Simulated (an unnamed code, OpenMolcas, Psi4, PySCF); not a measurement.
# How long does CCSD(T) take for C2F3N?

C2F3N has 6 atoms, and is taken here as neutral and with spin multiplicity 1. A run at the CCSD(T)/cc-pVQZ level (330 basis functions) took 6.0 s in the unnamed code, on one NVIDIA H100 GPU and 2 threads of an AMD EPYC 7R13 (Zen 3).

Neighbour distances: C–F 1.34 Å, C–N 1.18 Å, C–C 1.48 Å. Single points, computed with the unnamed code.

| Method | Basis | Energy (hartree) | Correlation energy (hartree) | Wall time | Hardware | Notes |
| --- | --- | --- | --- | --- | --- | --- |
| PBE | cc-pVQZ (330 functions) | −430.23190 | – | 2.2 s | 1 × NVIDIA H100 + 2 threads, AMD EPYC 7R13 (Zen 3) | unrestricted |
| r²SCAN | cc-pVQZ (330 functions) | −430.46559 | – | 3.1 s | 1 × NVIDIA H100 + 2 threads, AMD EPYC 7R13 (Zen 3) | unrestricted |
| HF | cc-pVQZ (330 functions) | −428.66412 | – | 3.5 min | 1 thread, AMD EPYC 7R13 (Zen 3) | unrestricted |
| B3LYP | cc-pVQZ (330 functions) | −430.65532 | – | 2.1 s | 1 × NVIDIA H100 + 2 threads, AMD EPYC 7R13 (Zen 3) | unrestricted |
| PBE0 | cc-pVQZ (330 functions) | −430.22007 | – | 2.3 s | 1 × NVIDIA H100 + 2 threads, AMD EPYC 7R13 (Zen 3) | unrestricted |
| ωB97M-V | cc-pVQZ (330 functions) | −430.55722 | – | 3.0 s | 1 × NVIDIA H100 + 2 threads, AMD EPYC 7R13 (Zen 3) | unrestricted |
| PBE-QIDH | cc-pVQZ (330 functions) | −430.19899 | – | 3.4 s | 1 × NVIDIA H100 + 2 threads, AMD EPYC 7R13 (Zen 3) | 6 frozen orbitals; unrestricted |
| RPA@PBE | cc-pVQZ (330 functions) | −430.61990 | −2.03316 | 3.7 s | 1 × NVIDIA H100 + 2 threads, AMD EPYC 7R13 (Zen 3) | 6 frozen orbitals; unrestricted |
| SC-NEVPT2(8,8) | cc-pVTZ (180 functions) | −429.85288 | – | 8.0 s | 1 × NVIDIA H100 + 2 threads, AMD EPYC 7R13 (Zen 3) | frozen core |
| CCSD(T) | cc-pVQZ (330 functions) | −430.05230 | −1.38819 | 6.0 s | 1 × NVIDIA H100 + 2 threads, AMD EPYC 7R13 (Zen 3) | 6 frozen orbitals |
| CCSDT(Q) | cc-pVDZ (84 functions) | −429.50573 | −1.00986 | 2.3 min | 1 × NVIDIA H100 + 2 threads, AMD EPYC 7R13 (Zen 3) | 6 frozen orbitals |

No ratio to PBE/cc-pVQZ is drawn for the higher levels, because of different settings or searches for a lower state.

Another geometry was used too. Neighbour distances: C–F 1.33 Å, C–N 1.15 Å, C–C 1.48 Å. Single points, computed with Psi4 1.11. Settings: cc-pVDZ (84 functions).

| Method | Energy (hartree) | Correlation energy (hartree) | HOMO–LUMO gap (eV) | Dipole (D) | Hardware | Notes |
| --- | --- | --- | --- | --- | --- | --- |
| PBE | −430.05212 | – | 7.79 | 1.44 | 1 thread, Intel Xeon Platinum 8488C (Sapphire Rapids) | also forces |
| r²SCAN | −430.29146 | – | 8.37 | 1.42 | 1 thread, Intel Xeon Platinum 8488C (Sapphire Rapids) | also forces |
| HF | −428.50301 | – | 18.27 | 1.21 | 1 thread, AMD EPYC 9R45 (Zen 5) | also forces |
| ωB97M-V | −430.38519 | – | 15.25 | 1.30 | 1 thread, Intel Xeon 6975P-C (Granite Rapids) |  |
| B2PLYP | −430.14790 | – | – | – | 1 thread, Intel Xeon 6975P-C (Granite Rapids) | 6 frozen orbitals; density fitting for correlation |
| MP2 | −429.46190 | −0.95889 | – | – | 1 thread, AMD EPYC 9R45 (Zen 5) | 6 frozen orbitals |
| MP3 | −429.45819 | −0.95519 | – | – | 1 thread, AMD EPYC 9R14 (Zen 4) | 6 frozen orbitals |
| CCSD | −429.47294 | −0.96993 | – | – | 1 thread, AMD EPYC 9R45 (Zen 5) | 6 frozen orbitals |

MP2 gives 99 % of the correlation energy of CCSD.

The geometry is the same as just above. Single points, computed with PySCF 2.14.0.

| Method | Basis | Energy (hartree) | Correlation energy (hartree) | HOMO–LUMO gap (eV) | Dipole (D) | Hardware | Notes |
| --- | --- | --- | --- | --- | --- | --- | --- |
| PBE | cc-pVDZ (84 functions) | −430.05212 | – | 7.79 | 1.44 | 1 thread, Arm Neoverse V1 |  |
| r²SCAN | cc-pVDZ (84 functions) | −430.29146 | – | 8.37 | 1.42 | 1 thread, Arm Neoverse V1 |  |
| PBE0 | cc-pVDZ (84 functions) | −430.05191 | – | 10.46 | 1.33 | 1 thread, Arm Neoverse V1 |  |
| B2PLYP | cc-pVDZ (84 functions) | −430.14783 | – | – | – | 1 thread, Arm Neoverse V1 | 6 frozen orbitals |
| MP2 | def2-TZVP (186 functions) | −429.89051 | −1.22776 | – | – | 1 thread, Intel Xeon at 2.5 GHz (Skylake/Cascade Lake) | 6 frozen orbitals; also forces |
| CCSD(T) | cc-pVDZ (84 functions) | −429.49993 | −0.99692 | – | – | 1 thread, Arm Neoverse V1 | 6 frozen orbitals |

The geometry is the same as just above. Single points, run with OpenMolcas 26.06. Settings: cc-pVDZ (84 functions). Each run used 1 thread of an Arm Neoverse V1.

| Method | Energy (hartree) | Correlation energy (hartree) | HOMO–LUMO gap (eV) | Dipole (D) | Notes |
| --- | --- | --- | --- | --- | --- |
| PBE | −430.05212 | – | 7.79 | 1.44 | also forces |
| r²SCAN | −430.29146 | – | 8.37 | 1.42 | also forces |
| HF | −428.50301 | – | 18.27 | 1.21 | also forces |
| B3LYP | −430.47563 | – | 9.90 | 1.32 | also forces |
| B2PLYP | −430.14783 | – | – | – | 6 frozen orbitals |
| MP2 | −429.46190 | −0.95889 | – | – | 6 frozen orbitals |

The CCSD(T)/cc-pVQZ run was launched with `dft run in.yaml --threads 2 --pin off --events-out ev --progress --plain --max-ram 31488MiB --backend cuda --devices 0, --max-vram 37GiB`.

Each time is the wall time of a single run on a host shared with other jobs, which makes it rough. Other jobs may have used the GPU too. The times of the unnamed code are those of a development build of December 2026. Unless noted, its times include a search for a lower state from other starts. The results hold for the settings shown, and need not be converged.
